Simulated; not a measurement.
# What r²SCAN and CCSD(T) cost for C3H4B2F2O2

C3H4B2F2O2 (SMILES FB(F)C=C1COBO1) has 13 atoms, and is taken here as neutral and with spin multiplicity 1. A run at the CCSD(T)/def2-SVP level (146 basis functions) needed 50 s, on 4 threads of an Arm Neoverse V1. Every run below took under a minute.

Neighbour distances include: C–O 1.36 to 1.43 Å, B–F 1.32 to 1.33 Å, B–O 1.36 to 1.39 Å, C–C 1.35 to 1.52 Å. Single points, run with an electronic-structure code. Each one ran with 4 threads of an Arm Neoverse V1.

| Method | Basis | Energy (hartree) | Correlation energy (hartree) | Wall time | Notes |
| --- | --- | --- | --- | --- | --- |
| MP2 | def2-TZVPP (335 functions) | −515.94844 | −1.60759 | 9.6 s | 9 frozen orbitals |
| CCSD(T) | def2-SVP (146 functions) | −515.07315 | −1.34852 | 50 s | 9 frozen orbitals |

No ratio is drawn from the two times, since the runs differ in settings.

Another geometry was used too. Neighbour distances include: C–O 1.35 to 1.41 Å, B–F 1.32 to 1.33 Å, B–O 1.35 to 1.38 Å, C–C 1.34 to 1.51 Å. Single point, run with an electronic-structure code. Settings: def2-SVP (146 functions); no search from other starts. r²SCAN-D4 took 2.1 s on 4 threads of an Arm Neoverse V1. Result: energy −516.11860 hartree.

The CCSD(T)/def2-SVP run was launched with `dft run input.yaml --threads 4 --pin off --max-ram 7830MiB --events-out events.jsonl --progress --plain --runs-dir runs`.

Each time is the wall time of a single run on a shared host, where other jobs can slow it. The times of the program are those of a development build of December 2026. Unless noted, its times include a search for a lower state from other starts. The results hold for the settings shown, and need not be converged.
